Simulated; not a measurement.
The cost of calculations on Ca3MgSe4

The system is a crystal of composition Ca3MgSe4. A run at the r²SCAN level (8 atoms, 4×4×4 k mesh) finished in 9.9 s, on 2 threads of an Arm Neoverse V2. Every run below took under a minute.

Cell: 8 atoms, space group Pm-3m, edges of 5.839 Å, angles of 90°, 24.89 Å³ per atom. Single points with forces and stress, run with an electronic-structure code. Settings: a 4×4×4 k mesh; no spin polarisation. Hardware for each run: 2 threads of an Arm Neoverse V2.

Method  Basis        Gap (eV)  Pressure (GPa)  Wall time  Notes
PBE     PAW, 420 eV  1.16      0.7             5.7 s      also bands on a path
r²SCAN  PAW, 500 eV  1.85      0.0             9.9 s

No cost ratio is given, since the runs differ in settings.

The r²SCAN run was launched with:
    dft run input.yaml --threads 2 --pin off --max-ram 3686MiB --backend cpu --events-out ev --progress --plain --runs-dir out

Each time is the wall time of a single run on a host shared with other jobs, which makes it rough. The times of the program are those of a development build of December 2026. Gaps are read on the k mesh, which can miss the band edges. The results hold for the settings shown, and need not be converged.
